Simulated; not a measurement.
# Ga2NH5: results and run times by method

Ga2NH5 has 8 atoms, and is taken here as neutral and with spin multiplicity 3, which need not be its ground state. A run at the PBE0/def2-TZVPD level (190 basis functions) needed 13 s, on 2 threads of an Arm Neoverse V1. Every run below took under a minute.

Neighbour distances: Ga–Ga 2.89 Å, Ga–N 2.00 to 2.12 Å, Ga–H 1.57 to 1.70 Å, N–H 1.02 Å. Single point, run with an electronic-structure code. Settings: def2-TZVPD (190 functions); unrestricted. PBE0 took 13 s on 2 threads of an Arm Neoverse V1. Result: energy −3906.84301 hartree.

Another geometry was used too. Neighbour distances: Ga–Ga 2.98 Å, Ga–N 2.06 to 2.10 Å, Ga–H 1.54 to 1.57 Å, N–H 1.02 Å. Single point, computed with an electronic-structure code. Settings: def2-SVP (103 functions); unrestricted; no search from other starts. r²SCAN-D4 took 4.8 s on 2 threads of an Arm Neoverse V1. Result: energy −3906.77811 hartree.

The PBE0/def2-TZVPD run was launched with `dft run input.yaml --threads 2 --pin off --max-ram 4350MiB --events-out events.jsonl --progress --plain --runs-dir runs`.

Times are wall-clock times, each measured once on a shared host, where other jobs can slow it. The times of the program are those of a development build of December 2026. Unless noted, its times include a search for a lower state from other starts. The results hold for the settings shown, and need not be converged.
